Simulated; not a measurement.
# NaS at 3 levels of theory: results, times and hardware

The system is a periodic cell of composition NaS. A run at the HSE06 level (4 atoms, 6×6×4 k mesh) finished in 27 min, on 1 thread of an Intel Xeon Platinum 8259CL (Cascade Lake).

Cell: 4 atoms, edges of 4.196, 4.221 and 5.914 Å, angles of 104.2°, 105.4° and 105.1°, 22.96 Å³ per atom. Single points, run with an electronic-structure code. Settings: plane waves to 420 eV with PAW; no spin polarisation. Each run used 1 thread of an Intel Xeon Platinum 8259CL (Cascade Lake).

| Method | k mesh | Gap (eV) | Pressure (GPa) | Largest force (eV/Å) | Wall time | Notes |
| --- | --- | --- | --- | --- | --- | --- |
| PBE | 8×8×6 | 1.50 | – | – | 25 s | started from an earlier run; also analysis of states |
| PBEsol | 8×8×6 | 1.42 | −1.2 | 0.165 | 3.3 min | also forces, stress, bands on a path, DOS, Bader charges, populations and fields on a grid |
| HSE06 | 6×6×4 | 2.58 | −0.8 | 0.315 | 27 min | also forces, stress, bands on a path, DOS, populations and fields on a grid |

No ratio to PBE is drawn for HSE06, since the runs differ in settings.

The HSE06 run was launched with `dft run input.yaml --threads 1 --pin off --max-ram 2560MiB --backend cpu --events-out ev --progress --plain --runs-dir out`.

Each time is the wall time of a single run on a shared host, where other jobs can slow it. The times of the program are those of a development build of December 2026. Gaps are read on the k mesh, which can miss the band edges. The results hold for the settings shown, and need not be converged.
